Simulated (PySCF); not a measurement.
C4H4B at 3 levels of theory: results, times and hardware

C4H4B (SMILES B1C=[C-]C=C1) has 9 atoms, and is taken here with a charge of −1 and with spin multiplicity 1. A run at the PBE0-D3(BJ)/def2-TZVPD level (221 basis functions) took 13 s in PySCF, on 1 thread of an Arm Neoverse N1. Every run below took under a minute.

Neighbour distances: C–C 1.37 to 1.47 Å, B–C 1.54 to 1.57 Å, C–H 1.10 Å, B–H 1.23 Å. Single points, computed with PySCF 2.14.0 (with in-house routines). Settings: density fitting. Each run used 1 thread of an Arm Neoverse N1.

Method        Basis                         Energy (hartree)  HOMO–LUMO gap (eV)  Wall time
HSE06         ma-def2-TZVP (199 functions)  −179.42864        2.35                30 s
PBE0-D3(BJ)   def2-TZVPD (221 functions)    −179.41843        3.23                13 s
ωB97X-D3(BJ)  ma-def2-TZVP (199 functions)  −179.73050        5.74                14 s

No ratio to HSE06/ma-def2-TZVP is drawn for PBE0-D3(BJ)/def2-TZVPD, since the runs differ in settings. The highest filled level lies above zero in at least one run, where the extra charge is then held only by the finite basis.

Times are wall-clock times, each measured once on a host shared with other jobs, which makes it rough. The results hold for the settings shown, and need not be converged.
